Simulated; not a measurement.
# What PBE and PBE0 cost for C11H10ClFeOP

C11H10ClFeOP has 25 atoms, and is taken here with a charge of +1 and with spin multiplicity 2. A run at the PBE0-D4/def2-SVP level (285 basis functions) needed 56 s, on 6 threads of an Intel Xeon at 2.5 GHz.

Neighbour distances include: Fe–Cl 2.30 Å, Fe–P 2.15 Å, Fe–C 1.74 to 2.12 Å, C–P 1.74 Å. Single points, run with an electronic-structure code. Settings: def2-SVP (285 functions); unrestricted; no search from other starts. Each one ran with 6 threads of an Intel Xeon at 2.5 GHz.

| Method | Energy (hartree) | Wall time | Notes |
| --- | --- | --- | --- |
| PBE-D4 | −2563.60659 | 19 s | started from an earlier run |
| r²SCAN-D4 | −2564.40921 | 45 s | started from an earlier run |
| PBE0-D4 | −2563.65208 | 56 s |  |

No ratio to PBE-D4 is drawn for r²SCAN-D4 or PBE0-D4, because of different settings or a start from an earlier run.

The PBE0-D4 run was launched with `dft run in.yaml --threads 6 --pin off --events-out ev --progress --plain --max-ram 7833MiB`.

Each time is the wall time of a single run on a host shared with other jobs, which makes it rough. The program was a development build of December 2026, and later builds may differ in speed. Results belong to these settings; their convergence is not shown here.
